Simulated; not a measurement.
# What PBEsol and ωB97M-V cost for C2H7AsSeSi

C2H7AsSeSi has 12 atoms, and is taken here with a charge of +1 and with spin multiplicity 2. A run at the ωB97M-V/x2c-TZVPPall level (298 basis functions) took 77 s, on 4 threads of an AMD EPYC 9R45 (Zen 5).

Neighbour distances include: Si–As 2.36 Å, C–Se 1.77 Å, C–As 1.94 Å, C–C 1.49 Å. Single points with forces, run with an electronic-structure code. Each run used 4 threads of an AMD EPYC 9R45 (Zen 5).

| Method | Basis | Energy (hartree) | Wall time | Notes |
| --- | --- | --- | --- | --- |
| PBEsol | aug-cc-pVDZ (208 functions) | −5001.94278 | 3.4 s | unrestricted |
| ωB97M-V | x2c-TZVPPall (298 functions) | −5060.46839 | 77 s | restricted open-shell; no search from other starts |

No cost ratio is given, since the runs differ in settings.

The ωB97M-V/x2c-TZVPPall run was launched with `dft run in.yaml --threads 4 --pin off --events-out ev --progress --plain --max-ram 10444MiB`.

Times are wall-clock times, each measured once on a host shared with other jobs, which makes it rough. The times of the program are those of a development build of December 2026. Unless noted, its times include a search for a lower state from other starts. The results hold for the settings shown, and need not be converged.
